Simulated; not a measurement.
How long does CCSD(T) take for SnHSeCl3?

SnHSeCl3 (SMILES Cl[Se][SnH]([Cl])[Cl]) has 6 atoms, and is taken here as neutral and with spin multiplicity 1. A run at the CCSD(T)/def2-SVP level (117 basis functions) took 20 s, on 2 threads of an Intel Xeon Platinum 8259CL (Cascade Lake). Every run below took under a minute.

Neighbour distances: Sn–Se 2.54 Å, Sn–Cl 2.34 Å, Se–Cl 2.20 Å, Sn–H 1.70 Å. Single points, run with an electronic-structure code. Settings: core potential. Each one ran with 2 threads of an Intel Xeon Platinum 8259CL (Cascade Lake).

Method   Basis                       Energy (hartree)  Correlation energy (hartree)  Wall time  Notes
MP2      def2-TZVPP (238 functions)  −3993.58096       −1.14350                      12 s       28 frozen orbitals
CCSD(T)  def2-SVP (117 functions)    −3992.44219       −0.79229                      20 s       28 frozen orbitals

No ratio is drawn from the two times, since the runs differ in settings.

Another geometry was used too. Neighbour distances: Sn–Se 2.60 Å, Sn–Cl 2.31 to 2.32 Å, Se–Cl 2.12 Å, Sn–H 1.79 Å. Single point, computed with an electronic-structure code. Settings: def2-SVP (117 functions); no search from other starts; core potential. r²SCAN-D4 took 2.8 s on 2 threads of an Intel Xeon Platinum 8259CL (Cascade Lake). Result: energy −3996.42057 hartree, HOMO–LUMO gap 2.81 eV.

The CCSD(T)/def2-SVP run was launched with:
    dft run input.yaml --threads 2 --pin off --max-ram 5220MiB --events-out events.jsonl --progress --plain --runs-dir runs

Times are wall-clock times, each measured once on a host shared with other jobs, which makes it rough. The times of the program are those of a development build of December 2026. Unless noted, its times include a search for a lower state from other starts. The results hold for the settings shown, and need not be converged.
